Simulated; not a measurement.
# How long does CCSD(T) take for C5H10?

C5H10 (SMILES CC1CCC1) has 15 atoms, and is taken here as neutral and with spin multiplicity 1. A run at the CCSD(T)/def2-TZVPP level (295 basis functions) took 14 min, on 4 threads of an Arm Neoverse V1.

Neighbour distances: C–C 1.51 to 1.55 Å, C–H 1.09 Å. Single points, computed with an electronic-structure code. Hardware for each run: 4 threads of an Arm Neoverse V1.

| Method | Basis | Energy (hartree) | Correlation energy (hartree) | HOMO–LUMO gap (eV) | Dipole (D) | Wall time | Notes |
| --- | --- | --- | --- | --- | --- | --- | --- |
| PBE-D4 | def2-TZVPP (295 functions) | −196.32529 | – | 7.41 | 0.10 | 3.5 s | also forces |
| r²SCAN-D4 | def2-TZVPP (295 functions) | −196.47208 | – | 8.42 | 0.09 | 6.0 s | also forces |
| B3LYP-D4 | def2-TZVPP (295 functions) | −196.62250 | – | 9.02 | 0.10 | 6.5 s | also forces |
| PBE0-D4 | def2-TZVPP (295 functions) | −196.36271 | – | 9.54 | – | 3.8 s |  |
| ωB97X-V | def2-TZVPP (295 functions) | −196.54627 | – | 13.81 | – | 11 s |  |
| B2PLYP | def2-TZVPP (295 functions) | −196.40322 | – | – | – | 7.5 s | 5 frozen orbitals |
| MP2 | def2-QZVPP (585 functions) | −196.13242 | −0.91945 | – | – | 45 s | 5 frozen orbitals |
| CCSD(T) | def2-TZVPP (295 functions) | −196.15907 | −0.95512 | – | – | 14 min | 5 frozen orbitals |

With matching settings and hardware, r²SCAN-D4/def2-TZVPP took about 1.7 times as long as PBE-D4/def2-TZVPP, and B3LYP-D4/def2-TZVPP about 1.9 times. No ratio to PBE-D4/def2-TZVPP is drawn for the other higher levels, since the runs differ in settings.

The CCSD(T)/def2-TZVPP run was launched with `dft run in.yaml --threads 4 --pin off --events-out ev --progress --plain --max-ram 10444MiB`.

Each time is the wall time of a single run on a shared host, where other jobs can slow it. The times of the program are those of a development build of December 2026. Unless noted, its times include a search for a lower state from other starts. Results belong to these settings; their convergence is not shown here.
